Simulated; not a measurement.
Timings for BSiCl5: BLYP, CCSD(T) and more

BSiCl5 (SMILES ClB(Cl)[Si](Cl)(Cl)Cl) has 7 atoms, and is taken here as neutral and with spin multiplicity 1. A run at the CCSD(T)/def2-TZVPP level (283 basis functions) finished in 6.5 min, on 4 threads of an Arm Neoverse V1. Every run below took under ten minutes.

Neighbour distances: Si–Cl 2.03 to 2.04 Å, B–Cl 1.73 Å, B–Si 2.02 Å. Single points, computed with an electronic-structure code. Hardware for each run: 4 threads of an Arm Neoverse V1.

Method     Basis                       Energy (hartree)  Correlation energy (hartree)  HOMO–LUMO gap (eV)  Dipole (D)  Wall time  Notes
BLYP-D4    def2-TZVPP (283 functions)  −2615.66790       –                             3.88                –           3.3 s
revPBE-D4  def2-TZVPP (283 functions)  −2615.21063       –                             3.84                –           3.5 s
B97M-V     def2-TZVPP (283 functions)  −2615.02041       –                             4.41                –           15 s
r²SCAN-D4  def2-TZVPP (283 functions)  −2615.48904       –                             4.29                0.96        9.0 s      also forces
BHLYP-D4   def2-TZVPP (283 functions)  −2615.67974       –                             8.20                –           8.0 s
HSE06-D4   def2-TZVPP (283 functions)  −2614.73066       –                             5.15                –           9.0 s
PBE0-D4    def2-TZVPP (283 functions)  −2614.77734       –                             5.93                –           8.0 s
PBE-QIDH   def2-TZVPP (283 functions)  −2614.26201       –                             –                   –           10 s       31 frozen orbitals
MP2        def2-QZVPP (477 functions)  −2612.77065       −1.25846                      –                   –           31 s       31 frozen orbitals
RPA@PBE    def2-TZVPP (283 functions)  −2613.22176       −1.86966                      –                   –           8.0 s      31 frozen orbitals
CCSD(T)    def2-TZVPP (283 functions)  −2612.71828       −1.27874                      –                   –           6.5 min    31 frozen orbitals

At the same numerical settings on the same kind of machine, PBE-QIDH/def2-TZVPP took about 3.0 times as long as BLYP-D4/def2-TZVPP, RPA@PBE/def2-TZVPP about 2.4 times and CCSD(T)/def2-TZVPP about 120 times. No ratio to BLYP-D4/def2-TZVPP is drawn for r²SCAN-D4/def2-TZVPP or MP2/def2-QZVPP, since the runs differ in settings.

The CCSD(T)/def2-TZVPP run was launched with:
    dft run in.yaml --threads 4 --pin off --events-out ev --progress --plain --max-ram 11315MiB

Times are wall-clock times, each measured once on a shared host, where other jobs can slow it. The times of the program are those of a development build of December 2026. Unless noted, its times include a search for a lower state from other starts. Results belong to these settings; their convergence is not shown here.
